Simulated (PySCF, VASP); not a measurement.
The cost of calculations on CHN

The system is CHN in a periodic box. A run at the G₀W₀@PBE0 level (3 atoms, 1×1×1 k mesh) needed 8.9 s in PySCF, on 2 threads of an Intel Xeon at 2.5 GHz (Skylake/Cascade Lake), building on an earlier run.

Cell: 3 atoms, edges of 10.000, 12.000 and 10.000 Å, angles of 90°. Single points, run with PySCF 2.14.0. Settings: Gaussian basis cc-pvdz (all-electron); a 1×1×1 k mesh; no spin polarisation; integrals read from an earlier run. Hardware for each run: 2 threads of an Intel Xeon at 2.5 GHz (Skylake/Cascade Lake).

Method     Gap (eV)  Correlation energy (eV/atom)  Wall time  Notes
RPA@PBE    –         −3.875                        11 s       2 frozen bands; time includes a second solve with a finite-size correction
G₀W₀@PBE0  17.21     –                             8.9 s      2 frozen bands

No cost ratio is given, because of a start from an earlier run. The 17.21 eV of G₀W₀@PBE0 is a quasiparticle gap; its starting point has 11.06 eV.

The cell is the same as above. Single point with forces, run with VASP 6.6.1. Settings: plane waves to 460 eV with PAW (C, H, N); a 1×1×1 k mesh; no spin polarisation. PBEsol result: gap 7.99 eV, largest force 1.799 eV/Å.

The forces show that the atoms are well away from equilibrium.

The G₀W₀@PBE0 run was launched with:
    OMP_NUM_THREADS=2 python -u run.py > log

Each time is the wall time of a single run on a host shared with other jobs, which makes it rough. Gaps lie between the cell's highest filled and lowest empty level on the k mesh. The results hold for the settings shown, and need not be converged.
